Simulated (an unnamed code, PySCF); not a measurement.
# NH2: results and run times by method

NH2 has 3 atoms, and is taken here with a charge of +1 and with spin multiplicity 3, which need not be its ground state.

Neighbour distances: N–H 1.03 Å. Single points, run with the unnamed code. Settings: cc-pVDZ (24 functions). Each one ran with 1 thread of an Arm Neoverse V2.

| Method | Energy (hartree) | Correlation energy (hartree) | Wall time | Notes |
| --- | --- | --- | --- | --- |
| PBE | −55.36584 | – | 0.24 s | unrestricted |
| B97M-V | −55.42612 | – | 0.87 s | unrestricted |
| r²SCAN | −55.41387 | – | 0.69 s | unrestricted; also forces |
| HF | −55.18778 | – | 0.06 s | unrestricted |
| B3LYP | −55.43752 | – | 0.27 s | unrestricted |
| HSE06 | −55.37504 | – | 0.36 s | unrestricted |
| PBE0 | −55.37791 | – | 0.30 s | unrestricted; also forces |
| B2PLYP | −55.38799 | – | 0.30 s | 1 frozen orbital; unrestricted |
| RPA@PBE | −55.38276 | −0.19957 | 0.30 s | 1 frozen orbital; unrestricted |
| SC-NEVPT2(6,8) | −55.30184 | – | 8.0 s | restricted open-shell; also forces |
| CCSD(T) | −55.31193 | −0.12415 | 0.39 s | 1 frozen orbital; unrestricted; also forces |
| CCSDT | −55.31220 | −0.12958 | 0.78 s | 1 frozen orbital; restricted open-shell |
| CCSDT(Q) | −55.31233 | −0.12455 | 1.9 s | 1 frozen orbital; unrestricted |
| full CI | −55.31229 | – | 2.0 s | 1 frozen orbital; restricted open-shell |

No ratio to PBE is drawn for the higher levels, because of different settings or searches for a lower state. CCSDT(Q) lies 0.40 millihartree below CCSD(T).

Another geometry was used too. Neighbour distances: N–H 1.04 Å. Single points, computed with PySCF 2.14.0 (with in-house routines). Settings: unrestricted.

| Method | Basis | Energy (hartree) | Correlation energy (hartree) | Notes |
| --- | --- | --- | --- | --- |
| BP86-D3(BJ) | ma-def2-TZVP (47 functions) | −55.48308 | – | density fitting |
| r²SCAN-D3(BJ) | ma-def2-TZVP (47 functions) | −55.46239 | – | density fitting |
| HF | aug-cc-pVTZ (92 functions) | −55.23484 | – | density fitting |
| PBE0-D3(BJ) | aug-cc-pVTZ (92 functions) | −55.42643 | – | density fitting |
| MP2 | aug-cc-pVTZ (92 functions) | −55.36786 | −0.13302 | 1 frozen orbital |
| CCSD(T) | aug-cc-pVTZ (92 functions) | −55.39050 | −0.15566 | 1 frozen orbital |

No ratio to BP86-D3(BJ)/ma-def2-TZVP is drawn for the higher levels, since the runs differ in hardware or settings. MP2/aug-cc-pVTZ gives 85 % of the correlation energy of CCSD(T)/aug-cc-pVTZ.

The full CI/cc-pVDZ run was launched with `dft run in.yaml --threads 1 --pin off --events-out ev --progress --plain --max-ram 2393MiB`.

Each time is the wall time of a single run on a host shared with other jobs, which makes it rough. The times of the unnamed code are those of a development build of December 2026. Unless noted, its times include a search for a lower state from other starts. Results belong to these settings; their convergence is not shown here.
